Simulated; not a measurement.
# How long does HSE06 take for HfAl47N48?

The system is a supercell of composition HfAl47N48 with a charge of +1 per cell. A run at the HSE06 level (96 atoms, 1×1×1 shifted k mesh) finished in 16 s, on one NVIDIA GB200 GPU and 8 threads of an Arm Neoverse V2. Every run below took under a minute.

Cell: 96 atoms, edges of 9.341, 10.787 and 9.967 Å, angles of 90°, 10.46 Å³ per atom. Single point with forces, populations and analysis of states, computed with an electronic-structure code. Settings: plane waves to 420 eV with PAW; a 1×1×1 shifted k mesh; no spin polarisation; symmetry off. HSE06 took 16 s on one NVIDIA GB200 GPU and 8 threads of an Arm Neoverse V2. Result: gap 6.01 eV, largest force 0.101 eV/Å.

Starting cell: 96 atoms, edges of 9.341, 10.787 and 9.967 Å, angles of 90°, 10.46 Å³ per atom. Its atoms' positions may differ from those above. Relaxation of the atoms, computed with an electronic-structure code. Further output: populations. Settings: plane waves to 420 eV with PAW; a 1×1×1 shifted k mesh; no spin polarisation; symmetry off. PBEsol took 4.2 s on one NVIDIA GB200 GPU and 8 threads of an Arm Neoverse V2. Result: gap 4.57 eV.

The HSE06 run was launched with `dft run in.yaml --threads 8 --pin off --max-ram 118750MiB --runs-dir r --events-out ev --progress --plain --backend cuda --devices 0, --max-vram 170GiB`.

Each time is the wall time of a single run on a shared host, where other jobs can slow it. Other jobs may have used the GPU too. The program was a development build of December 2026, and later builds may differ in speed. Gaps lie between the cell's highest filled and lowest empty level on the k mesh. Results belong to these settings; their convergence is not shown here.
